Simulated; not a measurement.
# What PBE and CCSDT(Q) cost for AlGeH2

AlGeH2 has 4 atoms, and is taken here with a charge of +1 and with spin multiplicity 5, which need not be its ground state. A run at the CCSDT(Q)/cc-pVDZ level (55 basis functions) needed 16 s, on 1 thread of an Arm Neoverse V1.

Neighbour distances: Al–Ge 2.59 Å, Ge–H 1.72 Å, Al–H 1.62 to 1.82 Å. Single points, computed with an electronic-structure code. Each one ran with 1 thread of an Arm Neoverse V1.

| Method | Basis | Energy (hartree) | Correlation energy (hartree) | Wall time | Notes |
| --- | --- | --- | --- | --- | --- |
| BLYP | cc-pVDZ (55 functions) | −2320.16183 | – | 2.9 s | unrestricted |
| PBE | cc-pVDZ (55 functions) | −2319.65152 | – | 3.3 s | unrestricted |
| r²SCAN | cc-pVDZ (55 functions) | −2320.06793 | – | 8.0 s | unrestricted |
| HF | cc-pVDZ (55 functions) | −2317.99051 | – | 1.5 s | unrestricted |
| B3LYP | cc-pVDZ (55 functions) | −2320.16472 | – | 3.0 s | unrestricted |
| PBE0 | cc-pVDZ (55 functions) | −2319.72699 | – | 3.3 s | unrestricted |
| ωB97M-V | cc-pVDZ (55 functions) | −2319.95659 | – | 13 s | unrestricted |
| B2PLYP | cc-pVDZ (55 functions) | −2319.55929 | – | 2.7 s | 19 frozen orbitals; unrestricted |
| MP2 | STO-3G (29 functions) | −2291.58673 | −0.03309 | 0.42 s | 19 frozen orbitals; unrestricted; also forces |
| RPA@PBE | cc-pVDZ (55 functions) | −2318.18287 | −0.24173 | 4.7 s | 19 frozen orbitals; unrestricted |
| SC-NEVPT2(4,7) | 6-31G* (58 functions) | −2317.79066 | – | 6.0 s | frozen core; restricted open-shell; density fitting; also forces |
| CCSD(T) | cc-pVDZ (55 functions) | −2318.11022 | −0.11971 | 4.1 s | 19 frozen orbitals; unrestricted |
| CCSDT(Q) | cc-pVDZ (55 functions) | −2318.11184 | −0.12133 | 16 s | 19 frozen orbitals; unrestricted |

No ratio to PBE/cc-pVDZ is drawn for the higher levels, because of different settings or searches for a lower state. CCSDT(Q)/cc-pVDZ lies 1.62 millihartree below CCSD(T)/cc-pVDZ. The T1 diagnostic reaches 0.045, so coupled cluster is less dependable here than usual.

The CCSDT(Q)/cc-pVDZ run was launched with `dft run in.yaml --threads 1 --pin off --events-out ev --progress --plain --max-ram 2393MiB`.

Times are wall-clock times, each measured once on a host shared with other jobs, which makes it rough. The times of the program are those of a development build of December 2026. Unless noted, its times include a search for a lower state from other starts. Results belong to these settings; their convergence is not shown here.
